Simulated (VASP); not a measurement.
# Mo (Im-3m) in VASP: notebook

Runs on Mo. Level: PBE. Tasks: relaxation of cell and atoms, vibrations by finite differences.

All numbers are computed with VASP 6.6.1; they aren't measurements. Logs are shortened: lines on timing, memory, paths and dates and some standing lists are left out, and cuts for length are marked.

### Step 1. The crystal as given

Symmetry: Im-3m, No. 229, cubic system. Conventional cell: a = 3.147 Å, b = 3.147 Å, c = 3.147 Å, α = 90.00°, β = 90.00°, γ = 90.00°. Around Mo (site symmetry m-3m) lie 8 Mo at 2.73 Å.

### Step 2. Relaxation of cell and atoms, PBE, target pressure 45 GPa, at which the enthalpy is minimised

INCAR reads:

```
SYSTEM = Mo
ALGO = Normal
EDIFF = 1E-7
EDIFFG = -0.002
ENCUT = 250
GGA = PE
IBRION = 2
ISIF = 3
ISMEAR = 0
LASPH = .True.
LCHARG = .False.
LREAL = .False.
LWAVE = .False.
NELM = 60
NSW = 80
PREC = Accurate
PSTRESS = 450.0
SIGMA = 0.1
```

KPOINTS reads:

```
k-points
0
Gamma
  18 18 18
  0 0 0
```

POSCAR reads:

```
Mo
1.0
   -1.5734150000      1.5734150000      1.5734150000
    1.5734150000     -1.5734150000      1.5734150000
    1.5734150000      1.5734150000     -1.5734150000
Mo
1
Direct
    0.0000000000      0.0000000000      0.0000000000
```

Potentials or basis: VASP PAW PBE potentials, release 64 (Mo_sv).

Command:

```bash
> cat potpaw_PBE.64/Mo_sv/POTCAR > POTCAR
> mpirun -np 1 vasp_std > vasp.out
```

OUTCAR:

```text
SYSTEM = Mo
   EDIFF = 1E-7
   EDIFFG = -0.002
   ENCUT = 250
   GGA = PE
   IBRION = 2
   ISIF = 3
   ISMEAR = 0
   LASPH = .True.
   LREAL = .False.
   NELM = 60
   NSW = 80
   PREC = Accurate
   PSTRESS = 450.0

 ion  position               nearest neighbor table
   1  0.000  0.000  0.000-

  LATTYP: Found a body centered cubic cell.
 ALAT       =     3.1468300000

  Lattice vectors:

 A1 = (  -1.5734150000,   1.5734150000,   1.5734150000)
 A2 = (   1.5734150000,  -1.5734150000,   1.5734150000)
 A3 = (   1.5734150000,   1.5734150000,  -1.5734150000)

Analysis of symmetry for initial positions (statically):
=====================================================================
 Subroutine PRICEL returns:
 Original cell was already a primitive cell.

 Routine SETGRP: Setting up the symmetry group for a
 body centered cubic supercell.

 Subroutine GETGRP returns: Found 48 space group operations
 (whereof 48 operations were pure point group operations)
 out of a pool of 48 trial point group operations.

The static configuration has the point symmetry O_h .

Analysis of symmetry for dynamics (positions and initial velocities):
=====================================================================
 Subroutine PRICEL returns:
 Original cell was already a primitive cell.

 Routine SETGRP: Setting up the symmetry group for a
 body centered cubic supercell.

 Subroutine GETGRP returns: Found 48 space group operations
 (whereof 48 operations were pure point group operations)
 out of a pool of 48 trial point group operations.

The dynamic configuration has the point symmetry O_h .

 Subroutine INISYM returns: Found 48 space group operations
 (whereof 48 operations are pure point group operations),
 and found     1 'primitive' translations

----------------------------------------------------------------------------------------

                                     Primitive cell

  volume of cell :      15.5808

  direct lattice vectors                    reciprocal lattice vectors
    -1.573415000  1.573415000  1.573415000     0.000000000  0.317780115  0.317780115
     1.573415000 -1.573415000  1.573415000     0.317780115  0.000000000  0.317780115
[... 99 lines left out ...]
   EFERMI_NEDOS =   21; number of points for ismear=-14 and -15
   IALGO  =     38    algorithm
   IMIX   =      4    mixing-type and parameters
     AMIX     =   0.40;   BMIX     =  1.00
     AMIX_MAG =   1.60;   BMIX_MAG =  1.00
  volume/ion in A,a.u.               =      15.58       105.14
  Fermi-wavevector in a.u.,A,eV,Ry     =   1.579747  2.985289 33.954710  2.495601
  Thomas-Fermi vector in A             =   2.680079
   LORBIT       =      0    0 simple, 1 ext, 2 COOP (PROOUT), +10 PAW based schemes
   GGA     = PE    functional components
   LHFCALC =     F    Hartree Fock is set to
   AEXX    =    0.0000 exact exchange contribution
   IVDW    =     0    specifies the selected vdW correction
   LEPSILON=     F    determine dielectric tensor
   LRPA    =     F    only Hartree local field effects (RPA)
 conjugate gradient relaxation of ions
 non-spin polarized calculation
 Gauss-broadening in eV      SIGMA  =   0.10
  energy-cutoff  :      250.00
  volume of cell :       15.58
 maximum number of plane-waves:       148
 NGX is ok and might be reduce to    14
   NGX =  7   NGY =  7   NGZ =  7

--------------------------------------- Ionic step        1  -------------------------------------------

 number of electron      13.9999984 magnetization

 Free energy of the ion-electron system (eV)
  ---------------------------------------------------
  ext. energy  EPLUGINS =         0.00000000
  ---------------------------------------------------
  free energy    TOTEN  =       -10.92218303 eV

  energy without entropy =      -10.91970120  energy(sigma->0) =      -10.92094211

------------------------ aborting loop because EDIFF is reached ----------------------------------------

  FORCE on cell =-STRESS in cart. coord.  units (eV):
  Direction    XX          YY          ZZ          XY          YZ          ZX
  --------------------------------------------------------------------------------------
  -------------------------------------------------------------------------------------
  Total       -0.1158873     -0.1158873     -0.1158873      0.0000000      0.0000000      0.0000000
  in kB      -11.9167168    -11.9167168    -11.9167168      0.0000000      0.0000000      0.0000000
  external PRESSURE =    -461.9167168 kB  Pullay stress =     450.0000000 kB
[... 135 lines left out ...]
--------------------------------------- Ionic step        5  -------------------------------------------

 number of electron      14.0000019 magnetization

 Free energy of the ion-electron system (eV)
  ---------------------------------------------------
  ext. energy  EPLUGINS =         0.00000000
  ---------------------------------------------------
  free energy    TOTEN  =       -10.70331969 eV

  energy without entropy =      -10.70121190  energy(sigma->0) =      -10.70226579

 E-fermi :  14.7039     XC(G=0): -14.0925

 val. band max:       14.6659208141   @ k =  -0.3889   0.4444   0.2778
 cond. band min:      14.7332480453   @ k =  -0.3333   0.3889   0.2778
 fundamental gap:      0.0673272312
 Fermi energy:        14.7039458930

 k-point     1 :       0.0000    0.0000    0.0000
  band No.  band energies     occupation
      1     -46.6524      2.00000
      2     -19.5975      2.00000
      3     -19.5975      2.00000
      4     -19.5975      2.00000
      5       7.0630      2.00000
      6      13.0310      2.00000
      7      13.0310      2.00000
      8      13.0310      2.00000
      9      16.5342      0.00000
     10      16.5342      0.00000
     11      29.6336      0.00000
[... 309 lines left out ...]
 k-point    24 :       0.3889    0.1111    0.0000
  band No.  band energies     occupation
      1     -46.2231      2.00000
      2     -21.5108      2.00000
      3     -20.2961      2.00000
      4     -19.7089      2.00000
      5       9.0469      2.00000
      6      10.8273      2.00000
      7      14.8925      0.00766
      8      16.4840      0.00000
      9      17.8914      0.00000
     10      21.0353      0.00000
     11      27.6804      0.00000

 [... further k-points ...]

------------------------ aborting loop because EDIFF is reached ----------------------------------------

  FORCE on cell =-STRESS in cart. coord.  units (eV):
  Direction    XX          YY          ZZ          XY          YZ          ZX
  --------------------------------------------------------------------------------------
  -------------------------------------------------------------------------------------
  Total        3.8895590      3.8895590      3.8895590      0.0000000      0.0000000     -0.0000000
  in kB      450.1145066    450.1145066    450.1145066      0.0000000      0.0000000     -0.0000000
  external PRESSURE =       0.1145066 kB  Pullay stress =     450.0000000 kB
[... 20 lines left out ...]
  energy  without entropy=      -10.7012118959  energy(sigma->0) =      -10.70226579

  enthalpy is  TOTEN    =        -6.8147501921 eV   P V=        3.8885694996

 reached required accuracy - stopping structural energy minimisation
```

Run time: 17 s. Hardware: 1 thread of Intel Xeon Platinum 8559C (Emerald Rapids), shared host; peak memory 0.11 GiB.

The run converged, but some of its settings lie outside the range that counts as converged, so its numbers aren't taken as properties of the crystal.

What came out:

```
Free energy                                            : -10.7033 eV
Relaxed volume                                         : 13.84 Å³/atom
Relaxed cell                                           : a = 2.620 Å, b = 2.620 Å, c = 2.620 Å, α = 109.47°, β = 109.47°, γ = 109.47°
Space group after relaxing (to 0.05 Å)                 : Im-3m (No. 229)
Energy change on relaxing (the enthalpy is what falls) : +218.9 meV/atom
Ionic steps                                            : 5
Band gap on the k mesh                                 : none (metal or under the smearing width)
```

Caveat: the cutoff is under 1.25 times the usual one of these potentials, so pressure, stress and relaxed cells hold a basis-set (Pulay) error; the cell is relaxed towards a set pressure, so the enthalpy falls and the energy may rise.

### Step 3. Relaxation of cell and atoms, PBE, target pressure 45 GPa, at which the enthalpy is minimised

This run uses another cell than the first one, of 13.84 Å³/atom, 0.889 times its volume.

INCAR is that of step 2.

KPOINTS is that of step 2.

POSCAR reads:

```
Mo                                      
1.0
   -1.5126646142      1.5126646142      1.5126646142
    1.5126646142     -1.5126646142      1.5126646142
    1.5126646142      1.5126646142     -1.5126646142
  Mo            
     1
Direct
     0.0000000000000000    0.0000000000000000    0.0000000000000000
```

Potentials or basis: VASP PAW PBE potentials, release 64 (Mo_sv).

Command:

```bash
> cat potpaw_PBE.64/Mo_sv/POTCAR > POTCAR
> mpirun -np 1 vasp_std > vasp.out
```

Wall time 13 s (1 thread of Intel Xeon Platinum 8559C (Emerald Rapids), shared host); peak memory 0.12 GiB.

The run converged, but some of its settings lie outside the range that counts as converged, so its numbers aren't taken as properties of the crystal.

Results:

```
Free energy                                            : -10.6355 eV
Relaxed volume                                         : 13.71 Å³/atom
Relaxed cell                                           : a = 2.612 Å, b = 2.612 Å, c = 2.612 Å, α = 109.47°, β = 109.47°, γ = 109.47°
Space group after relaxing (to 0.05 Å)                 : Im-3m (No. 229)
Energy change on relaxing (the enthalpy is what falls) : +35.2 meV/atom
Ionic steps                                            : 4
Band gap on the k mesh                                 : none (metal or under the smearing width)
```

Caveat: the cutoff is under 1.25 times the usual one of these potentials, so pressure, stress and relaxed cells hold a basis-set (Pulay) error; the cell is relaxed towards a set pressure, so the enthalpy falls and the energy may rise.

### Step 4. Vibrations by finite differences, PBE

This run uses another cell than the first one, of 13.71 Å³/atom, 0.880 times its volume.

INCAR reads:

```
SYSTEM = Mo
ALGO = Normal
EDIFF = 1E-8
ENCUT = 250
GGA = PE
IBRION = 6
ISIF = 3
ISMEAR = 0
LASPH = .True.
LCHARG = .False.
LREAL = .False.
LWAVE = .False.
NBANDS = 13
NELM = 60
NFREE = 2
NSW = 1
POTIM = 0.015
PREC = Accurate
SIGMA = 0.1
```

KPOINTS is that of step 3.

POSCAR reads:

```
Mo                                      
1.0
   -1.5078157187      1.5078157187      1.5078157187
    1.5078157187     -1.5078157187      1.5078157187
    1.5078157187      1.5078157187     -1.5078157187
  Mo            
     1
Direct
     1.0000000000000000    1.0000000000000000    0.0000000000000000
```

Potentials or basis: VASP PAW PBE potentials, release 64 (Mo_sv).

Command:

```bash
> cat potpaw_PBE.64/Mo_sv/POTCAR > POTCAR
> mpirun -np 1 vasp_std > vasp.out
```

OUTCAR:

```text
SYSTEM = Mo
   EDIFF = 1E-8
   ENCUT = 250
   GGA = PE
   IBRION = 6
   ISIF = 3
   ISMEAR = 0
   LASPH = .True.
   LREAL = .False.
   NELM = 60
   NFREE = 2
   NSW = 1
   POTIM = 0.015
   PREC = Accurate

 ion  position               nearest neighbor table
   1  0.000  0.000  0.000-

  LATTYP: Found a body centered cubic cell.
 ALAT       =     3.0156314374

  Lattice vectors:

 A1 = (  -1.5078157187,   1.5078157187,   1.5078157187)
 A2 = (   1.5078157187,  -1.5078157187,   1.5078157187)
 A3 = (   1.5078157187,   1.5078157187,  -1.5078157187)

[... 793 lines left out ...]
  x    -0.00000     0.00000    -0.00000    -0.00000    -0.00000     0.00000
  y     0.00000    -0.00000     0.00000     0.00000    -0.00000     0.00000
  z    -0.00000     0.00000     0.00000     0.00000    -0.00000     0.00000

 INTERNAL STRAIN TENSORS FROM DISPLACED ATOMS
 ============================================

 INTERNAL STRAIN TENSOR FOR ION    1 for displacements in x,y,z  (eV/Angst):
          X           Y           Z          XY          YZ          ZX
  --------------------------------------------------------------------------------
  x     0.00000     0.00000     0.00000     0.00000     0.00000     0.00000
  y     0.00000     0.00000     0.00000     0.00000     0.00000     0.00000
  z     0.00000     0.00000     0.00000     0.00000     0.00000     0.00000

 Eigenvectors and eigenvalues of the dynamical matrix
 ----------------------------------------------------

   1 f/i=    0.000000 THz     0.000000 2PiTHz    0.000000 cm-1     0.000000 meV
             X         Y         Z           dx          dy          dz
      0.000000  0.000000  0.000000     1.000000    0.000000    0.000000

   2 f/i=    0.000000 THz     0.000000 2PiTHz    0.000000 cm-1     0.000000 meV
             X         Y         Z           dx          dy          dz
      0.000000  0.000000  0.000000     0.000000    1.000000    0.000000

   3 f/i=    0.000000 THz     0.000000 2PiTHz    0.000000 cm-1     0.000000 meV
             X         Y         Z           dx          dy          dz
      0.000000  0.000000  0.000000     0.000000    0.000000    1.000000

--------------------------------------------------------------------------------------------------------

 ELASTIC MODULI CONTR FROM IONIC RELAXATION (kBar)
 Direction    XX          YY          ZZ          XY          YZ          ZX
 --------------------------------------------------------------------------------
 XX           0.0000      0.0000      0.0000      0.0000      0.0000      0.0000
 YY           0.0000      0.0000      0.0000      0.0000      0.0000      0.0000
 ZZ           0.0000      0.0000      0.0000      0.0000      0.0000      0.0000
 XY           0.0000      0.0000      0.0000      0.0000      0.0000      0.0000
 YZ           0.0000      0.0000      0.0000      0.0000      0.0000      0.0000
 ZX           0.0000      0.0000      0.0000      0.0000      0.0000      0.0000
 --------------------------------------------------------------------------------

 TOTAL ELASTIC MODULI (kBar)
 Direction    XX          YY          ZZ          XY          YZ          ZX
 --------------------------------------------------------------------------------
 XX        8351.0840   2995.9210   2995.9210      0.0000     -0.0000     -0.0000
 YY        2995.9210   8351.0840   2995.9210     -0.0000     -0.0000     -0.0000
 ZZ        2995.9210   2995.9210   8351.0840     -0.0000      0.0000      0.0000
 XY           0.0000     -0.0000     -0.0000   2118.0956     -0.0000      0.0000
 YZ          -0.0000     -0.0000      0.0000     -0.0000   2118.0956      0.0000
 ZX          -0.0000     -0.0000      0.0000      0.0000      0.0000   2118.0956
 --------------------------------------------------------------------------------
```

Note on the elastic table: the cell is under a pressure of 44.3 GPa, the mean of the first three numbers on the first "in kB" line of OUTCAR. That line isn't among those quoted here. VASP's IBRION = 6 tables leave the pressure out of the nine constants of the upper-left block (C11, C12, …, C33). This is a convention, and it matters only for a stressed cell: the moduli and the test of stability need the slopes of stress against strain, which include it. So 44.3 GPa (443 kBar) has to be added to those nine, and the others, such as C44, stay as they are. That makes C11 879.4 GPa in place of 835.1, and the Voigt bulk modulus 522.4 GPa in place of 478.1.

stdout:

```text
POSCAR found type information on POSCAR Mo
 POSCAR found :  1 types and       1 ions
 scaLAPACK will be used
 LDA part: xc-table for (Slater+PW92), standard interpolation
 POSCAR, INCAR and KPOINTS ok, starting setup
 FFT: planning ... GRIDC
 FFT: planning ... GRID_SOFT
 FFT: planning ... GRID
 WAVECAR not read
 entering main loop
 Found     1 degrees of freedom:
 Adding 6 more for cell shape distortion
 Finite differences POTIM= 0.01500 DOF=   7
 bond charge predicted
 Finite differences progress:
 bond charge predicted
 Finite differences progress:
 bond charge predicted
 Finite differences progress:
 bond charge predicted
 Finite differences progress:
 bond charge predicted
 Finite differences progress:
 bond charge predicted
 Finite differences progress:
 bond charge predicted
 Finite differences progress:
 bond charge predicted
 Finite differences progress:
 bond charge predicted
 Finite differences progress:
 bond charge predicted
 Finite differences progress:
 bond charge predicted
 Finite differences progress:
 bond charge predicted
 Finite differences progress:
 bond charge predicted
 Finite differences progress:
 bond charge predicted
 Finite differences progress:
```

Wall time 2.6 min (1 thread of Intel Xeon Platinum 8559C (Emerald Rapids), shared host); peak memory 0.32 GiB.

The run converged, but some of its settings lie outside the range that counts as converged, so its numbers aren't taken as properties of the crystal.

Caveat: the cutoff is under 1.25 times the usual one of these potentials, so pressure, stress and relaxed cells hold a basis-set (Pulay) error; the pressure on the cell as given is tens of GPa.
